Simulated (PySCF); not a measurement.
# How long does ωB97X take for C11H13O2?

C11H13O2 (SMILES CCC=C([O-])OCc1ccccc1) has 26 atoms, and is taken here with a charge of −1 and with spin multiplicity 1. A run at the ωB97X-D3(BJ)/ma-def2-SVP level (299 basis functions) needed 57 s in PySCF, on 1 thread of an Arm Neoverse V1. Every run below took under five minutes.

Neighbour distances: C–O 1.25 to 1.44 Å, C–C 1.38 to 1.53 Å, C–H 1.09 to 1.11 Å. Single points, computed with PySCF 2.14.0 (with in-house routines). Settings: density fitting. Each run used 1 thread of an Arm Neoverse V1.
- BP86-D3(BJ) (def2-SVP, 247 functions): 65 s; energy −577.08050 hartree, HOMO–LUMO gap 0.91 eV
- ωB97X-D3(BJ) (ma-def2-SVP, 299 functions; continuum solvent, dichloromethane): 57 s; energy −577.39725 hartree, HOMO–LUMO gap 8.30 eV

No cost ratio is given, since the runs differ in settings. The highest filled level lies above zero in at least one run, where the extra charge is then held only by the finite basis.

Times are wall-clock times, each measured once on a shared host, where other jobs can slow it. The results hold for the settings shown, and need not be converged.
